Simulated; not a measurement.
# Cd16Si16P31 at 2 levels of theory: results, times and hardware

The system is a supercell of composition Cd16Si16P31. A run at the HSE06 level (63 atoms, 1×1×1 shifted k mesh) needed 37 s, on one NVIDIA GB200 GPU and 8 threads of an Arm Neoverse V2.

Cell: 63 atoms, edges of 11.289, 11.289 and 10.501 Å, angles of 90°, 21.24 Å³ per atom. Single point with forces, populations and analysis of states, computed with an electronic-structure code. Settings: plane waves to 420 eV with PAW; a 1×1×1 shifted k mesh; spin-polarised; symmetry off. HSE06 took 37 s on one NVIDIA GB200 GPU and 8 threads of an Arm Neoverse V2. Result: largest force 0.326 eV/Å.

At one k point in this cell, the results of HSE06 may be off.

Starting cell: 63 atoms, edges of 11.289, 11.289 and 10.501 Å, angles of 90°, 21.24 Å³ per atom. Its atoms' positions may differ from those above. Relaxation of the atoms, run with an electronic-structure code. Further output: populations. Settings: plane waves to 420 eV with PAW; a 1×1×1 shifted k mesh; spin-polarised; symmetry off. PBEsol took 9.4 s on one NVIDIA GB200 GPU and 8 threads of an Arm Neoverse V2. Result: gap 0.28 eV, net moment 1.00 μB.

The HSE06 run was launched with `dft run in.yaml --threads 8 --pin off --max-ram 118750MiB --runs-dir r --events-out ev --progress --plain --backend cuda --devices 0, --max-vram 170GiB`.

Times are wall-clock times, each measured once on a shared host, where other jobs can slow it. Other jobs may have used the GPU too. The program was a development build of December 2026, and later builds may differ in speed. With spin, its times can include a search for a lower state. Gaps lie between the cell's highest filled and lowest empty level on the k mesh. The results hold for the settings shown, and need not be converged.
